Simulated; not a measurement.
# Timings for Mo24Te47F: PBE, HSE06 and more

The system is a supercell of composition Mo24Te47F. A run at the HSE06 level (72 atoms, 1×1×1 shifted k mesh) finished in 2.2 min, on one NVIDIA H100 GPU and 4 threads of an AMD EPYC 7R13 (Zen 3), building on an earlier run. Every run below took under five minutes.

Cell: 72 atoms, edges of 12.031, 12.031 and 13.773 Å, angles of 90°, 90° and 120°, 23.98 Å³ per atom. Single points with forces, computed with an electronic-structure code. Settings: spin-polarised; total moment held. Hardware for each run: one NVIDIA H100 GPU and 4 threads of an AMD EPYC 7R13 (Zen 3).

| Method | Basis | k mesh | Gap (eV) | Largest force (eV/Å) | Net moment (μB) | Wall time | Notes |
| --- | --- | --- | --- | --- | --- | --- | --- |
| PBE | PAW (an earlier set), 420 eV | 2×2×2 shifted | 0.26 | 0.073 | 1.00 | 44 s | started from an earlier run; also populations, field gradients and analysis of states |
| r²SCAN | PAW (an earlier set), 500 eV | 2×2×2 shifted | 0.48 | 0.292 | 1.00 | 62 s |  |
| HSE06 | PAW (an earlier set), 420 eV | 1×1×1 shifted | 1.21 | 0.565 | 1.00 | 2.2 min | started from an earlier run; also populations, field gradients and analysis of states |

No ratio to PBE is drawn for r²SCAN or HSE06, since the runs differ in settings.

Each time is the wall time of a single run on a shared host, where other jobs can slow it. Other jobs may have used the GPU too. The program was a development build of December 2026, and later builds may differ in speed. With spin, its times can include a search for a lower state. Gaps lie between the cell's highest filled and lowest empty level on the k mesh. Results belong to these settings; their convergence is not shown here.
